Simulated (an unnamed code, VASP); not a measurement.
# The cost of calculations on Zr2Br2

The system is a slab of composition Zr2Br2. A run at the r²SCAN-D3(BJ) level (4 atoms, 12×12×1 k mesh) needed 14 min in VASP, with 1 MPI rank on an Intel Xeon Platinum 8259CL (Cascade Lake).

Starting cell: 4 atoms, edges of 3.503, 3.503 and 24.080 Å, angles of 90°, 90° and 120°. Relaxation of the atoms and part of the cell, computed with the unnamed code. Settings: plane waves to 420 eV with PAW; a 12×12×1 k mesh; no spin polarisation; PBE-D3(BJ). Result: no gap.

Another structure of this composition: 4 atoms, edges of 3.454, 3.454 and 21.341 Å, angles of 90°, 90° and 120°. Single point with forces and stress, computed with VASP 6.6.1. Settings: plane waves to 520 eV with PAW (Br, Zr_sv); a 12×12×1 k mesh; no spin polarisation. r²SCAN-D3(BJ) took 14 min with 1 MPI rank on an Intel Xeon Platinum 8259CL (Cascade Lake). Result: no gap.

The time of r²SCAN-D3(BJ) includes a first step with PBE, which took 1.7 min.

Each step of the r²SCAN-D3(BJ) run was launched with `mpirun -np 1 vasp_std > vasp.out`.

Each time is the wall time of a single run on a shared host, where other jobs can slow it. The unnamed code was a development build of December 2026. Results belong to these settings; their convergence is not shown here.
